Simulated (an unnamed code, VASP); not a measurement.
# Ag2SnAs2: PBEsol and r²SCAN

The system is a crystal of composition Ag2SnAs2. A relaxation of cell and atoms at the r²SCAN+rVV10 level (5 atoms, 8×8×8 k mesh) finished in 7.7 min in the unnamed code, on 2 threads of an Arm Neoverse V1.

Starting cell: 5 atoms, space group Immm, edges of 7.819 Å, angles of 151.2°, 148.6° and 43.1°, 23.87 Å³ per atom. Relaxation of cell and atoms, computed with the unnamed code. Further output: fields on a grid. Settings: plane waves to 500 eV with PAW; an 8×8×8 k mesh; no spin polarisation. r²SCAN+rVV10 took 7.7 min on 2 threads of an Arm Neoverse V1. Result: relaxed volume 24.18 Å³/atom, no gap.

The cell is the same as at the start above. Single point with forces and stress, run with VASP 6.6.1. Settings: plane waves to 500 eV with PAW (Ag, As, Sn_d); an 8×8×8 k mesh; no spin polarisation; PBEsol. Result: no gap, pressure 0.0 GPa, largest force 0.006 eV/Å.

The r²SCAN+rVV10 run was launched with `dft run input.yaml --threads 2 --pin off --max-ram 2211MiB --backend cpu --events-out ev --progress --plain --runs-dir out`.

Times are wall-clock times, each measured once on a shared host, where other jobs can slow it. The times of the unnamed code are those of a development build of December 2026. The results hold for the settings shown, and need not be converged.
